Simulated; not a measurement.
# The cost of calculations on C2H5BO2

C2H5BO2 (SMILES C=CB(O)O) has 10 atoms, and is taken here as neutral and with spin multiplicity 1. A run at the CCSD(T)/def2-SVP level (95 basis functions) needed 7.2 s, on 2 threads of an Arm Neoverse V1. Every run below took under ten seconds.

Neighbour distances include: B–O 1.37 Å, C–C 1.34 Å, B–C 1.56 Å, O–H 0.96 Å. Single points, run with an electronic-structure code. Hardware for each run: 2 threads of an Arm Neoverse V1.

| Method | Basis | Energy (hartree) | Correlation energy (hartree) | HOMO–LUMO gap (eV) | Dipole (D) | Wall time | Notes |
| --- | --- | --- | --- | --- | --- | --- | --- |
| PBE0 | def2-TZVPD (236 functions) | −254.42052 | – | 7.10 | 2.12 | 6.9 s | also forces |
| MP2 | def2-TZVPP (225 functions) | −254.15897 | −0.89516 | – | – | 5.1 s | 5 frozen orbitals |
| CCSD(T) | def2-SVP (95 functions) | −253.73881 | −0.77540 | – | – | 7.2 s | 5 frozen orbitals |

No ratio to PBE0/def2-TZVPD is drawn for MP2/def2-TZVPP or CCSD(T)/def2-SVP, since the runs differ in settings.

Another geometry was used too. Neighbour distances include: B–O 1.36 Å, C–C 1.33 Å, B–C 1.57 Å, O–H 0.96 Å. Single point, computed with an electronic-structure code. Settings: def2-SVP (95 functions); no search from other starts. r²SCAN-D4 took 1.5 s on 2 threads of an Arm Neoverse V1. Result: energy −254.27399 hartree, HOMO–LUMO gap 5.61 eV.

The CCSD(T)/def2-SVP run was launched with `dft run input.yaml --threads 2 --pin off --max-ram 5220MiB --events-out events.jsonl --progress --plain --runs-dir runs`.

Times are wall-clock times, each measured once on a host shared with other jobs, which makes it rough. The program was a development build of December 2026, and later builds may differ in speed. Unless noted, its times include a search for a lower state from other starts. The results hold for the settings shown, and need not be converged.
